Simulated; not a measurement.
# SiPH2 at 12 levels of theory: results, times and hardware

SiPH2 has 4 atoms, and is taken here as neutral and with spin multiplicity 6, which need not be its ground state. A run at the CCSD(T)/def2-QZVPP level (200 basis functions) finished in 65 s, on 4 threads of an Intel Xeon Platinum 8259CL (Cascade Lake).

Neighbour distances: Si–P 2.27 Å, P–H 1.43 Å, Si–H 1.50 Å. Single points, computed with an electronic-structure code.

| Method | Basis | Energy (hartree) | Correlation energy (hartree) | Wall time | Hardware | Notes |
| --- | --- | --- | --- | --- | --- | --- |
| PBE | cc-pVDZ (46 functions) | −631.38384 | – | 2.6 s | 1 thread, Arm Neoverse V1 | unrestricted |
| r²SCAN | cc-pVDZ (46 functions) | −631.64415 | – | 5.5 s | 1 thread, Arm Neoverse V1 | unrestricted |
| HF | cc-pVDZ (46 functions) | −630.53875 | – | 1.3 s | 1 thread, Arm Neoverse V1 | unrestricted |
| B3LYP | cc-pVDZ (46 functions) | −631.72076 | – | 3.2 s | 1 thread, Arm Neoverse V1 | unrestricted |
| PBE0 | cc-pVDZ (46 functions) | −631.44251 | – | 3.0 s | 1 thread, Arm Neoverse V1 | unrestricted |
| ωB97M-V | cc-pVDZ (46 functions) | −631.62411 | – | 13 s | 1 thread, Arm Neoverse V1 | unrestricted |
| B2PLYP | cc-pVDZ (46 functions) | −631.42001 | – | 2.8 s | 1 thread, Arm Neoverse V1 | 10 frozen orbitals; unrestricted |
| MP2 | cc-pVDZ (46 functions) | −630.68677 | −0.15312 | 1.8 s | 1 thread, Arm Neoverse V1 | 10 frozen orbitals; restricted open-shell |
| RPA@PBE | cc-pVDZ (46 functions) | −630.83679 | −0.32145 | 3.9 s | 1 thread, Arm Neoverse V1 | 10 frozen orbitals; unrestricted |
| CCSD(T) | cc-pVDZ (46 functions) | −630.73013 | −0.19137 | 4.0 s | 1 thread, Arm Neoverse V1 | 10 frozen orbitals; unrestricted |
| CCSD(T) | def2-TZVPP (112 functions) | −630.79967 | −0.23937 | 12 s | 1 × NVIDIA H100 + 2 threads, AMD EPYC 7R13 (Zen 3) | 10 frozen orbitals; unrestricted |
| CCSD(T) | def2-QZVPP (200 functions) | −630.83348 | −0.25291 | 65 s | 4 threads, Intel Xeon Platinum 8259CL (Cascade Lake) | 10 frozen orbitals; unrestricted |
| CCSDT | 6-31G (30 functions) | −630.53605 | −0.08729 | 2.1 s | 1 thread, Arm Neoverse V1 | 10 frozen orbitals; restricted open-shell; no search from other starts |
| CCSDT(Q) | cc-pVDZ (46 functions) | −630.73194 | −0.19318 | 40 s | 1 thread, Arm Neoverse V1 | 10 frozen orbitals; unrestricted |

No ratio to PBE/cc-pVDZ is drawn for the higher levels, because of different hardware or settings or searches for a lower state. CCSDT(Q)/cc-pVDZ lies 1.81 millihartree below CCSD(T)/cc-pVDZ.

The CCSD(T)/def2-QZVPP run was launched with `dft run in.yaml --threads 4 --pin off --events-out ev --progress --plain --max-ram 9574MiB`.

Each time is the wall time of a single run on a shared host, where other jobs can slow it. Other jobs may have used the GPU too. The times of the program are those of a development build of December 2026. Unless noted, its times include a search for a lower state from other starts. Results belong to these settings; their convergence is not shown here.
